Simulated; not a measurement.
# The cost of calculations on Co3H

The system is a crystal of composition Co3H. A relaxation of cell and atoms at the r²SCAN level (8 atoms, 18×18×4 k mesh) needed 8.7 min, on 2 threads of an Arm Neoverse V2. Every run below took under ten minutes.

Starting cell: 8 atoms, space group P6_3/mmc, edges of 2.517, 2.517 and 12.109 Å, angles of 90°, 90° and 120°, 8.30 Å³ per atom. Relaxations of cell and atoms, computed with an electronic-structure code. Further output: populations. Settings: spin-polarised.

| Method | Basis | k mesh | Relaxed volume (Å³/atom) | Gap (eV) | Net moment (μB) | Wall time | Hardware | Notes |
| --- | --- | --- | --- | --- | --- | --- | --- | --- |
| PBE | PAW, 420 eV | 6×6×2 | 8.54 | none | 8.44 | 40 s | 1 thread, Arm Neoverse V2 |  |
| r²SCAN | PAW, 500 eV | 18×18×4 | 8.45 | none | 10.07 | 8.7 min | 2 threads, Arm Neoverse V2 | also fields on a grid |

No ratio is drawn from the two times, since the runs differ in hardware and settings.

The r²SCAN run was launched with `dft run input.yaml --threads 2 --pin off --max-ram 5120MiB --backend cpu --events-out ev --progress --plain --runs-dir out`.

Each time is the wall time of a single run on a host shared with other jobs, which makes it rough. The times of the program are those of a development build of December 2026. With spin, its times can include a search for a lower state. The 6×6×2 mesh is coarse, and a denser one would cost more. Some runs may not have reached the lowest state. The results hold for the settings shown, and need not be converged.
